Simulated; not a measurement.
# How long does CCSD(T) take for C4H10O2?

C4H10O2 (SMILES CCC(O)OC) has 16 atoms, and is taken here as neutral and with spin multiplicity 1. A run at the CCSD(T)/def2-SVP level (134 basis functions) finished in 65 s, on 2 threads of an Intel Xeon at 2.5 GHz (Skylake/Cascade Lake). Every run below took under five minutes.

Neighbour distances: C–O 1.39 to 1.40 Å, C–C 1.52 Å, O–H 0.97 Å, C–H 1.10 to 1.11 Å. Single points, run with an electronic-structure code. Each run used 2 threads of an Intel Xeon at 2.5 GHz (Skylake/Cascade Lake).

| Method | Basis | Energy (hartree) | Correlation energy (hartree) | Wall time | Notes |
| --- | --- | --- | --- | --- | --- |
| MP2 | def2-TZVPP (326 functions) | −308.31448 | −1.17762 | 32 s | 6 frozen orbitals |
| CCSD(T) | def2-SVP (134 functions) | −307.81658 | −1.03455 | 65 s | 6 frozen orbitals |

No ratio is drawn from the two times, since the runs differ in settings.

Another geometry was used too. Neighbour distances: C–O 1.40 to 1.41 Å, C–C 1.52 to 1.53 Å, O–H 0.97 Å, C–H 1.09 to 1.10 Å. Single point, computed with an electronic-structure code. Settings: def2-SVP (134 functions); no search from other starts. r²SCAN-D4 took 5.4 s on 2 threads of an Intel Xeon at 2.5 GHz (Skylake/Cascade Lake). Result: energy −308.47777 hartree, HOMO–LUMO gap 8.20 eV.

The CCSD(T)/def2-SVP run was launched with `dft run input.yaml --threads 2 --pin off --max-ram 5220MiB --events-out events.jsonl --progress --plain --runs-dir runs`.

Each time is the wall time of a single run on a shared host, where other jobs can slow it. The times of the program are those of a development build of December 2026. Unless noted, its times include a search for a lower state from other starts. The results hold for the settings shown, and need not be converged.
